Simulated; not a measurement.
SbPH4O: results and run times by method

SbPH4O (SMILES P[O][SbH2]) has 7 atoms, and is taken here as neutral and with spin multiplicity 1. A run at the CCSD(T)/def2-TZVPP level (179 basis functions) finished in 50 s, on 2 threads of an AMD EPYC 7B13 (Zen 3). Every run below took under a minute.

Neighbour distances: Sb–O 1.99 Å, P–O 1.64 Å, Sb–H 1.71 to 1.72 Å, P–H 1.43 Å. Single points, run with an electronic-structure code. Settings: core potential. Hardware for each run: 2 threads of an AMD EPYC 7B13 (Zen 3).

Method     Basis                       Energy (hartree)  Correlation energy (hartree)  HOMO–LUMO gap (eV)  Dipole (D)  Wall time  Notes
LDA        def2-TZVPP (179 functions)  −657.07446        –                             3.12                –           1.1 s
BLYP-D4    def2-TZVPP (179 functions)  −659.21777        –                             3.27                –           1.7 s
B97M-V     def2-TZVPP (179 functions)  −659.16236        –                             3.79                –           7.5 s
r²SCAN-D4  def2-TZVPP (179 functions)  −659.30039        –                             3.73                1.32        3.9 s      also forces
HSE06-D4   def2-TZVPP (179 functions)  −659.05348        –                             4.51                –           2.5 s
PBE0-D4    def2-TZVPP (179 functions)  −659.06626        –                             5.28                –           2.2 s
ωB97X-V    def2-TZVPP (179 functions)  −659.17174        –                             9.62                –           5.5 s
B2PLYP     def2-TZVPP (179 functions)  −658.88645        –                             –                   –           4.5 s      10 frozen orbitals
MP2        def2-QZVPP (329 functions)  −658.26431        −1.01781                      –                   –           12 s       10 frozen orbitals
RPA@PBE    def2-TZVPP (179 functions)  −658.33939        −1.16409                      –                   –           3.9 s      10 frozen orbitals
CCSD(T)    def2-TZVPP (179 functions)  −658.02431        −0.79532                      –                   –           50 s       10 frozen orbitals

On like hardware and at like settings, B2PLYP/def2-TZVPP took about 4.3 times as long as LDA/def2-TZVPP, RPA@PBE/def2-TZVPP about 3.7 times and CCSD(T)/def2-TZVPP about 47 times. No ratio to LDA/def2-TZVPP is drawn for r²SCAN-D4/def2-TZVPP or MP2/def2-QZVPP, since the runs differ in settings.

The CCSD(T)/def2-TZVPP run was launched with:
    dft run in.yaml --threads 2 --pin off --events-out ev --progress --plain --max-ram 4352MiB

Each time is the wall time of a single run on a shared host, where other jobs can slow it. The program was a development build of December 2026, and later builds may differ in speed. Unless noted, its times include a search for a lower state from other starts. The results hold for the settings shown, and need not be converged.
